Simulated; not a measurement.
# Timings for B3N4H7S: r²SCAN, CCSD(T) and more

B3N4H7S (SMILES NN1BNBNB1S) has 15 atoms, and is taken here as neutral and with spin multiplicity 1. A run at the CCSD(T)/def2-SVP level (151 basis functions) needed 2.7 min, on 2 threads of an AMD EPYC (Zen 3). Every run below took under five minutes.

Neighbour distances include: B–S 1.82 Å, N–N 1.43 Å, B–N 1.42 to 1.45 Å, S–H 1.36 Å. Single points, computed with an electronic-structure code. Each one ran with 2 threads of an AMD EPYC (Zen 3).
- MP2 (def2-TZVPP, 357 functions; 12 frozen orbitals): 47 s; energy −695.12229 hartree, correlation energy −1.29128 hartree
- CCSD(T) (def2-SVP, 151 functions; 12 frozen orbitals): 2.7 min; energy −694.50114 hartree, correlation energy −1.13698 hartree

No ratio is drawn from the two times, since the runs differ in settings.

Another geometry was used too. Neighbour distances include: B–S 1.83 Å, N–N 1.43 Å, B–N 1.41 to 1.42 Å, S–H 1.33 Å. Single point, run with an electronic-structure code. Settings: def2-SVP (151 functions); no search from other starts. r²SCAN-D4 took 9.6 s on 2 threads of an AMD EPYC (Zen 3). Result: energy −695.66175 hartree, HOMO–LUMO gap 4.80 eV.

The CCSD(T)/def2-SVP run was launched with `dft run input.yaml --threads 2 --pin off --max-ram 5220MiB --events-out events.jsonl --progress --plain --runs-dir runs`.

Each time is the wall time of a single run on a host shared with other jobs, which makes it rough. The program was a development build of December 2026, and later builds may differ in speed. Unless noted, its times include a search for a lower state from other starts. The results hold for the settings shown, and need not be converged.
